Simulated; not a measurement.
# What BLYP and CCSD(T) cost for C3H8BCl2N

C3H8BCl2N (SMILES CC(C)NB(Cl)Cl) has 15 atoms, and is taken here as neutral and with spin multiplicity 1. A run at the CCSD(T)/def2-SVP level (146 basis functions) took 39 s, on 4 threads of an Arm Neoverse V1. Every run below took under a minute.

Neighbour distances include: B–Cl 1.76 to 1.77 Å, C–N 1.47 Å, C–C 1.52 Å, B–N 1.38 Å. Single points, computed with an electronic-structure code. Each run used 4 threads of an Arm Neoverse V1.

| Method | Basis | Energy (hartree) | Correlation energy (hartree) | HOMO–LUMO gap (eV) | Dipole (D) | Wall time | Notes |
| --- | --- | --- | --- | --- | --- | --- | --- |
| BLYP-D4 | def2-TZVPP (351 functions) | −1119.29482 | – | 5.81 | – | 6.5 s |  |
| revPBE-D4 | def2-TZVPP (351 functions) | −1119.18465 | – | 5.82 | – | 6.5 s |  |
| B97M-V | def2-TZVPP (351 functions) | −1119.14940 | – | 6.59 | – | 24 s |  |
| r²SCAN-D4 | def2-TZVPP (351 functions) | −1119.20065 | – | 6.35 | 3.14 | 13 s | also forces |
| BHLYP-D4 | def2-TZVPP (351 functions) | −1119.27425 | – | 10.34 | – | 16 s |  |
| HSE06-D4 | def2-TZVPP (351 functions) | −1118.81565 | – | 7.29 | – | 18 s |  |
| PBE0-D4 | def2-TZVPP (351 functions) | −1118.84402 | – | 8.08 | – | 9.5 s |  |
| B2PLYP | def2-TZVPP (351 functions) | −1118.93585 | – | – | – | 20 s | 15 frozen orbitals |
| MP2 | def2-TZVPP (351 functions) | −1117.84423 | −1.21298 | – | – | 14 s | 15 frozen orbitals |
| RPA@PBE | def2-TZVPP (351 functions) | −1118.55227 | −1.99269 | – | – | 16 s | 15 frozen orbitals |
| CCSD(T) | def2-SVP (146 functions) | −1117.15845 | −1.05324 | – | – | 39 s | 15 frozen orbitals |

At the same numerical settings on the same kind of machine, B2PLYP/def2-TZVPP took about 3.1 times as long as BLYP-D4/def2-TZVPP, MP2/def2-TZVPP about 2.2 times and RPA@PBE/def2-TZVPP about 2.5 times. No ratio to BLYP-D4/def2-TZVPP is drawn for r²SCAN-D4/def2-TZVPP or CCSD(T)/def2-SVP, since the runs differ in settings.

The CCSD(T)/def2-SVP run was launched with `dft run in.yaml --threads 4 --pin off --events-out ev --progress --plain --max-ram 11315MiB`.

Each time is the wall time of a single run on a host shared with other jobs, which makes it rough. The program was a development build of December 2026, and later builds may differ in speed. Unless noted, its times include a search for a lower state from other starts. The results hold for the settings shown, and need not be converged.
